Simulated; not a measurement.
# Timings for CH7AlGeSi: PBE, CCSD(T) and more

CH7AlGeSi (SMILES C[SiH]1[AlH][GeH2]1) has 11 atoms, and is taken here as neutral and with spin multiplicity 1. A run at the CCSD(T)/def2-TZVPP level (261 basis functions) took 2.5 min, on 4 threads of an Arm Neoverse V1.

Neighbour distances include: Ge–Si 2.40 Å, Al–Ge 2.46 Å, Al–Si 2.40 Å, Si–C 1.88 Å. Single points, run with an electronic-structure code. Each run used 4 threads of an Arm Neoverse V1.

| Method | Basis | Energy (hartree) | Correlation energy (hartree) | HOMO–LUMO gap (eV) | Dipole (D) | Wall time | Notes |
| --- | --- | --- | --- | --- | --- | --- | --- |
| PBE-D4 | def2-TZVPP (261 functions) | −2650.58306 | – | 2.25 | 1.20 | 3.0 s | also forces |
| r²SCAN-D4 | def2-TZVPP (261 functions) | −2651.15150 | – | 2.62 | 1.28 | 6.0 s | also forces |
| PBE0-D4 | def2-TZVPP (261 functions) | −2650.69732 | – | 3.88 | – | 3.9 s |  |
| ωB97M-V | def2-TZVPP (261 functions) | −2651.04026 | – | 7.44 | 1.29 | 16 s | also forces |
| ωB97X-V | def2-TZVPP (261 functions) | −2650.94589 | – | 7.87 | – | 10 s |  |
| B2PLYP | def2-TZVPP (261 functions) | −2650.58137 | – | – | – | 7.0 s | 20 frozen orbitals |
| MP2 | def2-QZVPP (496 functions) | −2649.12943 | −0.92474 | – | – | 27 s | 20 frozen orbitals |
| CCSD(T) | def2-TZVPP (261 functions) | −2648.85882 | −0.71295 | – | – | 2.5 min | 20 frozen orbitals |

At the same numerical settings on the same kind of machine, r²SCAN-D4/def2-TZVPP took about 2.0 times as long as PBE-D4/def2-TZVPP, and ωB97M-V/def2-TZVPP about 5.2 times. No ratio to PBE-D4/def2-TZVPP is drawn for the other higher levels, since the runs differ in settings.

The CCSD(T)/def2-TZVPP run was launched with `dft run in.yaml --threads 4 --pin off --events-out ev --progress --plain --max-ram 10444MiB`.

Each time is the wall time of a single run on a host shared with other jobs, which makes it rough. The program was a development build of December 2026, and later builds may differ in speed. Unless noted, its times include a search for a lower state from other starts. Results belong to these settings; their convergence is not shown here.
